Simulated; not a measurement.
# Si2HS at 6 levels of theory: results, times and hardware

Si2HS has 4 atoms, and is taken here with a charge of +1 and with spin multiplicity 1. A run at the CCSD(T)/def2-TZVPP level (140 basis functions) took 2.2 s, on 2 threads of an AMD EPYC 9R45 (Zen 5). Every run below took under ten seconds.

Neighbour distances: Si–S 2.07 to 2.19 Å, Si–Si 2.33 Å, Si–H 1.48 Å. Single points, run with an electronic-structure code. Settings: def2-TZVPP (140 functions). Each one ran with 2 threads of an AMD EPYC 9R45 (Zen 5).

| Method | Energy (hartree) | Correlation energy (hartree) | HOMO–LUMO gap (eV) | Wall time | Notes |
| --- | --- | --- | --- | --- | --- |
| PBE-D4 | −977.05430 | – | – | 0.45 s |  |
| r²SCAN-D4 | −977.42418 | – | – | 0.90 s |  |
| B3LYP-D4 | −977.56845 | – | – | 0.60 s |  |
| PBE0-D4 | −977.12933 | – | 4.10 | 0.60 s |  |
| ωB97M-V | −977.45462 | – | – | 1.6 s |  |
| CCSD(T) | −976.13820 | −0.41397 | – | 2.2 s | 15 frozen orbitals |

With matching settings and hardware, CCSD(T) took about 1.4 times as long as ωB97M-V.

The CCSD(T) run was launched with `dft run in.yaml --threads 2 --pin off --events-out ev --progress --plain --max-ram 4352MiB`.

Each time is the wall time of a single run on a shared host, where other jobs can slow it. The program was a development build of December 2026, and later builds may differ in speed. Unless noted, its times include a search for a lower state from other starts. The results hold for the settings shown, and need not be converged.
